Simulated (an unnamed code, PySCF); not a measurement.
What PBE0 cost for H3Se

H3Se has 4 atoms, and is taken here with a charge of +1 and with spin multiplicity 1. A geometry optimisation at the PBE0/def2-TZVP level (66 basis functions) needed 2.2 s in the unnamed code, on 1 thread of an Intel Xeon 6975P-C (Granite Rapids).

Neighbour distances at the start: Se–H 1.46 Å. Geometry optimisation, computed with the unnamed code. Settings: def2-TZVP (66 functions). PBE0 took 2.2 s on 1 thread of an Intel Xeon 6975P-C (Granite Rapids). Result: energy −2402.74297 hartree.

Another geometry was used too. Neighbour distances: Se–H 1.48 Å. Single point, run with PySCF 2.14.0 (with in-house routines). Settings: def2-TZVP (66 functions); density fitting; continuum solvent, N,N-dimethylformamide; ωB97X-D3(BJ). Result: energy −2403.07689 hartree, HOMO–LUMO gap 14.92 eV.

The PBE0 run was launched with:
    dft run in.yaml --threads 1 --pin off --events-out ev --progress --plain --max-ram 2176MiB

Times are wall-clock times, each measured once on a shared host, where other jobs can slow it. The unnamed code was a development build of December 2026, and later builds may differ in speed. Unless noted, its times include a search for a lower state from other starts. The results hold for the settings shown, and need not be converged.
